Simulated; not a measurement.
# CH2AlClS: results and run times by method

CH2AlClS has 6 atoms, and is taken here with a charge of +1 and with spin multiplicity 2. A run at the CCSD(T)/def2-TZVPP level (185 basis functions) finished in 2.1 min, on 2 threads of an Arm Neoverse V2. Every run below took under five minutes.

Neighbour distances include: Al–Cl 2.07 Å, Al–S 2.10 Å, C–S 1.93 Å, Al–C 1.90 Å. Single points, computed with an electronic-structure code. Settings: unrestricted. Each run used 2 threads of an Arm Neoverse V2.

| Method | Basis | Energy (hartree) | Correlation energy (hartree) | Wall time | Notes |
| --- | --- | --- | --- | --- | --- |
| PBE-D4 | def2-TZVPP (185 functions) | −1139.37258 | – | 16 s |  |
| r²SCAN-D4 | def2-TZVPP (185 functions) | −1139.80719 | – | 85 s |  |
| B3LYP-D4 | def2-TZVPP (185 functions) | −1139.97009 | – | 27 s |  |
| PBE0-D4 | def2-TZVPP (185 functions) | −1139.46227 | – | 34 s |  |
| ωB97M-V | def2-TZVPP (185 functions) | −1139.83184 | – | 55 s |  |
| B2PLYP | def2-TZVPP (185 functions) | −1139.50101 | – | 15 s | 16 frozen orbitals |
| MP2 | def2-QZVPP (327 functions) | −1138.42671 | −0.59617 | 56 s | 16 frozen orbitals |
| CCSD(T) | def2-TZVPP (185 functions) | −1138.42258 | −0.62428 | 2.1 min | 16 frozen orbitals |

No ratio to PBE-D4/def2-TZVPP is drawn for the higher levels, because of different settings or searches for a lower state.

The CCSD(T)/def2-TZVPP run was launched with `dft run in.yaml --threads 2 --pin off --events-out ev --progress --plain --max-ram 4352MiB`.

Times are wall-clock times, each measured once on a host shared with other jobs, which makes it rough. The program was a development build of December 2026, and later builds may differ in speed. Unless noted, its times include a search for a lower state from other starts. The results hold for the settings shown, and need not be converged.
